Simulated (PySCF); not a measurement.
# How long does PBE0 take for C6H11NO?

C6H11NO (SMILES CCOC1=CCNC1) has 19 atoms, and is taken here as neutral and with spin multiplicity 1. An NMR calculation at the PBE0/pcSseg-1 level (191 basis functions) finished in 33 s in PySCF, on 1 thread of an Arm Neoverse V2. Every run below took under a minute.

Neighbour distances include: C–O 1.35 to 1.42 Å, C–N 1.46 to 1.47 Å, C–C 1.33 to 1.52 Å, N–H 1.02 Å. NMR calculations, computed with PySCF 2.14.0 (with in-house routines). Settings: pcSseg-1 (191 functions); density fitting. Each run used 1 thread of an Arm Neoverse V2.
- KT3 (also field gradients): 44 s; mean C shielding 109.6 ppm, mean H shielding 28.78 ppm, HOMO–LUMO gap 5.37 eV
- BHandHLYP: 22 s; mean C shielding 108.2 ppm, mean H shielding 28.99 ppm, HOMO–LUMO gap 9.48 eV
- PBE0 (also field gradients and fields on a grid): 33 s; mean C shielding 108.6 ppm, mean H shielding 28.75 ppm, HOMO–LUMO gap 7.51 eV

No ratio to KT3 is drawn for BHandHLYP or PBE0, since the runs differ in settings.

Times are wall-clock times, each measured once on a shared host, where other jobs can slow it. Results belong to these settings; their convergence is not shown here.
